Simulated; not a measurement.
# How long does r²SCAN take for C3H6ClGa?

C3H6ClGa has 11 atoms, and is taken here as neutral and with spin multiplicity 3, which need not be its ground state. A run at the r²SCAN-D4/def2-SVP level (122 basis functions) finished in 3.3 s, on 2 threads of an Intel Xeon Platinum 8488C (Sapphire Rapids).

Neighbour distances include: Ga–Cl 2.08 Å, Ga–C 2.10 Å, C–C 1.37 Å, Ga–H 1.55 to 1.60 Å. Single points, computed with an electronic-structure code. Settings: unrestricted. Hardware for each run: 2 threads of an Intel Xeon Platinum 8488C (Sapphire Rapids).
- r²SCAN-D4 (def2-SVP, 122 functions; no search from other starts): 3.3 s; energy −2502.29668 hartree
- HF (STO-3G, 48 functions): 1.8 s; energy −2471.25592 hartree

No ratio is drawn from the two times, since the runs differ in settings. ⟨S²⟩ of the unrestricted determinant reaches 2.30, against 2.00 for a pure spin state.

The r²SCAN-D4/def2-SVP run was launched with `dft run input.yaml --threads 2 --pin off --max-ram 4350MiB --events-out events.jsonl --progress --plain --runs-dir runs`.

Times are wall-clock times, each measured once on a host shared with other jobs, which makes it rough. The program was a development build of December 2026, and later builds may differ in speed. Unless noted, its times include a search for a lower state from other starts. The results hold for the settings shown, and need not be converged.
